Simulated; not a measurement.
# The cost of calculations on C4H3BClF

C4H3BClF (SMILES FC1=CC(Cl)=CB1) has 10 atoms, and is taken here as neutral and with spin multiplicity 1. A run at the r²SCAN-D4/def2-SVP level (117 basis functions) needed 1.2 s, on 2 threads of an Intel Xeon 6975P-C (Granite Rapids).

Neighbour distances include: C–Cl 1.70 Å, C–F 1.34 Å, C–C 1.33 to 1.49 Å, B–C 1.55 to 1.59 Å. Single points, computed with an electronic-structure code. Each one ran with 2 threads of an Intel Xeon 6975P-C (Granite Rapids).

| Method | Basis | Energy (hartree) | HOMO–LUMO gap (eV) | Wall time | Notes |
| --- | --- | --- | --- | --- | --- |
| r²SCAN-D4 | def2-SVP (117 functions) | −738.52039 | 1.73 | 1.2 s | no search from other starts |
| HF | STO-3G (42 functions) | −728.28054 | – | 0.16 s |  |

No ratio is drawn from the two times, since the runs differ in settings.

The r²SCAN-D4/def2-SVP run was launched with `dft run input.yaml --threads 2 --pin off --max-ram 5220MiB --events-out events.jsonl --progress --plain --runs-dir runs`.

Each time is the wall time of a single run on a host shared with other jobs, which makes it rough. The times of the program are those of a development build of December 2026. Unless noted, its times include a search for a lower state from other starts. The results hold for the settings shown, and need not be converged.
